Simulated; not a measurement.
# Timings for CaCdSe2: PBE, HSE06 and more

The system is a crystal of composition CaCdSe2. A run at the HSE06 level (4 atoms, 6×6×2 k mesh) needed 47 s, on 4 threads of an Intel Xeon 6975P-C (Granite Rapids). Every run below took under a minute.

Cell: 4 atoms, space group P3m1, edges of 4.520, 4.520 and 7.236 Å, angles of 90°, 90° and 120°, 32.00 Å³ per atom. Single points with bands on a path, computed with an electronic-structure code. Settings: no spin polarisation.
- PBE (plane waves to 420 eV with PAW; 6×6×4 mesh; also Wannier functions): 17 s on 4 threads of an Arm Neoverse N1; gap 1.31 eV
- r²SCAN (plane waves to 500 eV with PAW; 6×6×4 mesh; also Wannier functions): 27 s on 4 threads of an Arm Neoverse N1; gap 1.77 eV
- HSE06 (plane waves to 420 eV with PAW; 6×6×2 mesh; also forces and stress): 47 s on 4 threads of an Intel Xeon 6975P-C (Granite Rapids); gap 2.20 eV, pressure 0.3 GPa, largest force 0.026 eV/Å

No ratio to PBE is drawn for r²SCAN or HSE06, since the runs differ in hardware or settings.

The HSE06 run was launched with `dft run input.yaml --threads 4 --pin off --max-ram 3686MiB --backend cpu --events-out ev --progress --plain --runs-dir out`.

Times are wall-clock times, each measured once on a shared host, where other jobs can slow it. The program was a development build of December 2026, and later builds may differ in speed. Gaps are read on the k mesh, which can miss the band edges. The results hold for the settings shown, and need not be converged.
